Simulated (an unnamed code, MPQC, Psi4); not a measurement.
C2H3F at 6 levels of theory: results, times and hardware

C2H3F (SMILES C[C]F) has 6 atoms, and is taken here as neutral and with spin multiplicity 3, which need not be its ground state.

Neighbour distances: C–F 1.34 Å, C–C 1.46 Å, C–H 1.09 to 1.10 Å. Single points with forces, computed with Psi4 1.11. Settings: unrestricted.

Method  Basis                     Energy (hartree)  Dipole (D)  Wall time  Hardware
r²SCAN  def2-SVPD (87 functions)  −177.50445        1.73        77 s       1 thread, Intel Xeon Platinum 8375C (Ice Lake)
HF      def2-SVP (57 functions)   −176.67445        1.94        1.9 s      1 thread, Intel Xeon Platinum 8581C (Emerald Rapids)
B3LYP   def2-SVPD (87 functions)  −177.59293        1.76        34 s       1 thread, Intel Xeon Platinum 8375C (Ice Lake)
PBE0    def2-SVPD (87 functions)  −177.40209        1.76        32 s       1 thread, Intel Xeon Platinum 8375C (Ice Lake)

No ratio to r²SCAN/def2-SVPD is drawn for B3LYP/def2-SVPD or PBE0/def2-SVPD, since the runs differ in settings.

The geometry is the same as above. Single points, computed with MPQC 2.3.1. Settings: started from an earlier run.

Method  Basis                    Energy (hartree)  Notes
LDA     3-21G (33 functions)     −175.36098        restricted open-shell
HF      def2-SVP (57 functions)  −176.67445        unrestricted; also forces
PBE0    def2-SVP (57 functions)  −177.38944        unrestricted; also forces

No ratio to LDA/3-21G is drawn for PBE0/def2-SVP, since the runs differ in hardware and settings.

Another geometry was used too. Neighbour distances: C–F 1.31 Å, C–C 1.47 Å, C–H 1.10 to 1.11 Å. Single point, computed with the unnamed code. Settings: def2-TZVPP (135 functions); unrestricted; CCSD(T) (3 frozen orbitals). Result: energy −177.46059 hartree, correlation energy −0.57248 hartree.

The CCSD(T)/def2-TZVPP run was launched with:
    dft run input.yaml --threads 1 --pin off --max-ram 2610MiB --events-out events.jsonl --progress --plain --runs-dir runs

Times are wall-clock times, each measured once on a host shared with other jobs, which makes it rough. The results hold for the settings shown, and need not be converged.
